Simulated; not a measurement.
W4: results and run times by method

W4 has 4 atoms, and is taken here as neutral and with spin multiplicity 3, which need not be its ground state. A run at the RPA@PBE/def2-TZVP level (160 basis functions) needed 11 s, on 4 threads of an Arm Neoverse V2, building on an earlier run.

Neighbour distances: W–W 2.33 to 3.14 Å. Single points, computed with an electronic-structure code. Settings: def2-TZVP (160 functions); unrestricted; no search from other starts; core potential; started from an earlier run. Each run used 4 threads of an Arm Neoverse V2.

Method      Energy (hartree)  Correlation energy (hartree)  Wall time  Notes
LDA         −267.82095        –                             16 s
PBE-D4      −268.40280        –                             6.5 s
B97M-V      −268.12586        –                             21 s
r²SCAN-D4   −268.32615        –                             15 s
PBE0-D4     −268.12413        –                             8.0 s
r²SCAN0-D4  −268.05591        –                             16 s
ωB97X-V     −267.88777        –                             69 s
PBE-QIDH    −267.57485        –                             17 s       no frozen orbitals
RPA@PBE     −267.25396        −2.22871                      11 s       no frozen orbitals

No ratio to PBE-D4 is drawn for the higher levels, because of a start from an earlier run. ⟨S²⟩ of the unrestricted determinant reaches 6.09, against 2.00 for a pure spin state.

The RPA@PBE run was launched with:
    dft run in.yaml --threads 4 --pin off --events-out ev --progress --plain --max-ram 3916MiB

Times are wall-clock times, each measured once on a shared host, where other jobs can slow it. The times of the program are those of a development build of December 2026. The results hold for the settings shown, and need not be converged.
